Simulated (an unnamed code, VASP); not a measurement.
What r²SCAN cost for TlInBr4

The system is a crystal of composition TlInBr4. A relaxation of cell and atoms at the r²SCAN+rVV10 level (6 atoms, 4×4×6 k mesh) took 74 s in the unnamed code, on 2 threads of an Arm Neoverse V2.

Starting cell: 6 atoms, space group Cmmm, edges of 7.189, 7.189 and 4.097 Å, angles of 90°, 90° and 91.8°, 35.28 Å³ per atom. Relaxation of cell and atoms, run with the unnamed code. Settings: plane waves to 500 eV with PAW; a 4×4×6 k mesh; no spin polarisation. r²SCAN+rVV10 took 74 s on 2 threads of an Arm Neoverse V2. Result: relaxed volume 35.28 Å³/atom, gap 1.63 eV.

The cell is the same as at the start above. Single point with forces, stress and fields on a grid, computed with VASP 6.6.1. Settings: plane waves to 500 eV with PAW (Br, In_d, Tl_d); a 4×4×6 k mesh; no spin polarisation; PBEsol. Result: gap 1.25 eV, pressure 0.0 GPa, largest force 0.009 eV/Å.

The r²SCAN+rVV10 run was launched with:
    dft run input.yaml --threads 2 --pin off --max-ram 2211MiB --backend cpu --events-out ev --progress --plain --runs-dir out

Each time is the wall time of a single run on a shared host, where other jobs can slow it. The unnamed code was a development build of December 2026, and later builds may differ in speed. Gaps are read on the k mesh, which can miss the band edges. Results belong to these settings; their convergence is not shown here.
